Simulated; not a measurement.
# CH4MoO4: results and run times by method

CH4MoO4 has 10 atoms, and is taken here as neutral and with spin multiplicity 1. A run at the CCSD(T)/def2-SVP level (121 basis functions) needed 50 s, on 2 threads of an Arm Neoverse V1.

Neighbour distances include: Mo–O 1.66 to 1.92 Å, O–O 1.41 Å, C–O 1.40 Å, Mo–H 1.67 Å. Single points, run with an electronic-structure code. Settings: core potential. Each one ran with 2 threads of an Arm Neoverse V1.
- MP2 (def2-TZVPP, 267 functions; 5 frozen orbitals): 9.6 s; energy −408.99434 hartree, correlation energy −1.75136 hartree
- CCSD(T) (def2-SVP, 121 functions; 5 frozen orbitals): 50 s; energy −408.15389 hartree, correlation energy −1.37611 hartree

No ratio is drawn from the two times, since the runs differ in settings.

Another geometry was used too. Neighbour distances include: Mo–O 1.64 to 1.82 Å, O–O 1.38 Å, C–O 1.39 Å, Mo–H 1.59 Å. Single point, computed with an electronic-structure code. Settings: def2-SVP (121 functions); no search from other starts; core potential. r²SCAN-D4 took 4.5 s on 2 threads of an Arm Neoverse V1. Result: energy −409.20587 hartree, HOMO–LUMO gap 3.22 eV.

The CCSD(T)/def2-SVP run was launched with `dft run input.yaml --threads 2 --pin off --max-ram 5220MiB --events-out events.jsonl --progress --plain --runs-dir runs`.

Times are wall-clock times, each measured once on a shared host, where other jobs can slow it. The program was a development build of December 2026, and later builds may differ in speed. Unless noted, its times include a search for a lower state from other starts. The results hold for the settings shown, and need not be converged.
